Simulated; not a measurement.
# CH2AlSeSi at 2 levels of theory: results, times and hardware

CH2AlSeSi has 6 atoms, and is taken here as neutral and with spin multiplicity 2. A run at the r²SCAN-D4/def2-SVP level (92 basis functions) finished in 3.3 s, on 2 threads of an Arm Neoverse V2. Every run below took under ten seconds.

Neighbour distances include: Si–Se 2.65 Å, Al–Se 2.37 Å, C–Se 2.12 Å, Al–Si 2.45 Å. Single points, computed with an electronic-structure code. Settings: unrestricted. Each run used 2 threads of an Arm Neoverse V2.

| Method | Basis | Energy (hartree) | Wall time | Notes |
| --- | --- | --- | --- | --- |
| r²SCAN-D4 | def2-SVP (92 functions) | −2972.16214 | 3.3 s | no search from other starts |
| HF | STO-3G (43 functions) | −2936.63921 | 0.54 s |  |

No ratio is drawn from the two times, since the runs differ in settings.

The r²SCAN-D4/def2-SVP run was launched with `dft run input.yaml --threads 2 --pin off --max-ram 4350MiB --events-out events.jsonl --progress --plain --runs-dir runs`.

Times are wall-clock times, each measured once on a shared host, where other jobs can slow it. The times of the program are those of a development build of December 2026. Unless noted, its times include a search for a lower state from other starts. Results belong to these settings; their convergence is not shown here.
